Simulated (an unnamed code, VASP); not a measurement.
# Zn4GeSi3P8: results and run times by method

The system is a periodic cell of composition Zn4GeSi3P8. A run at the HSE06 level (64 atoms, 1×1×1 k mesh) needed 5.2 min in VASP, on one NVIDIA H100 GPU and 1 MPI rank on an Intel Xeon Platinum 8481C (Sapphire Rapids).

Cell: 64 atoms, space group P1, edges of 10.743, 10.742 and 10.508 Å, angles of 90°, 18.95 Å³ per atom. Single point with forces and stress, computed with VASP 6.6.1. Settings: plane waves to 520 eV with PAW (Ge_d, P, Si, Zn); a 1×1×1 k mesh; no spin polarisation. HSE06 (PRECFOCK = Fast) took 5.2 min on one NVIDIA H100 GPU and 1 MPI rank on an Intel Xeon Platinum 8481C (Sapphire Rapids). Result: gap 1.99 eV, pressure 2.1 GPa, largest force 0.570 eV/Å.

The forces show that the atoms are well away from equilibrium. The time of HSE06 includes a first step with PBE, which took 48 s.

Starting cell: 64 atoms, space group P1, edges of 10.741, 10.741 and 10.511 Å, angles of 90°, 18.95 Å³ per atom. Relaxation of the atoms and part of the cell, run with the unnamed code. Further output: populations. Settings: plane waves to 420 eV with PAW; a 1×1×1 shifted k mesh; no spin polarisation; symmetry off; PBEsol. Result: relaxed volume 18.95 Å³/atom, gap 1.72 eV.

Each step of the HSE06 run was launched with `mpirun -np 1 vasp_gam > vasp.out`.

Times are wall-clock times, each measured once on a shared host, where other jobs can slow it. Other jobs may have used the GPU too. Gaps are read on the k mesh, which can miss the band edges. Results belong to these settings; their convergence is not shown here.
